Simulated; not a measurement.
# C7H5NO at 2 levels of theory: results, times and hardware

C7H5NO (SMILES C#Cc1c[nH]cc1C=O) has 14 atoms, and is taken here as neutral and with spin multiplicity 1. A run at the r²SCAN-D4/def2-SVP level (151 basis functions) took 5.4 s, on 2 threads of an Intel Xeon at 2.5 GHz (Skylake/Cascade Lake). Every run below took under ten seconds.

Neighbour distances include: C–O 1.21 Å, C–N 1.35 to 1.36 Å, C–C 1.20 to 1.45 Å, N–H 1.01 Å. Single points, computed with an electronic-structure code. Hardware for each run: 2 threads of an Intel Xeon at 2.5 GHz (Skylake/Cascade Lake).

| Method | Basis | Energy (hartree) | HOMO–LUMO gap (eV) | Wall time | Notes |
| --- | --- | --- | --- | --- | --- |
| r²SCAN-D4 | def2-SVP (151 functions) | −399.13075 | 3.71 | 5.4 s | no search from other starts |
| HF | STO-3G (50 functions) | −392.18343 | – | 0.90 s |  |

No cost ratio is given, since the runs differ in settings.

The r²SCAN-D4/def2-SVP run was launched with `dft run input.yaml --threads 2 --pin off --max-ram 5220MiB --events-out events.jsonl --progress --plain --runs-dir runs`.

Each time is the wall time of a single run on a shared host, where other jobs can slow it. The times of the program are those of a development build of December 2026. Unless noted, its times include a search for a lower state from other starts. Results belong to these settings; their convergence is not shown here.
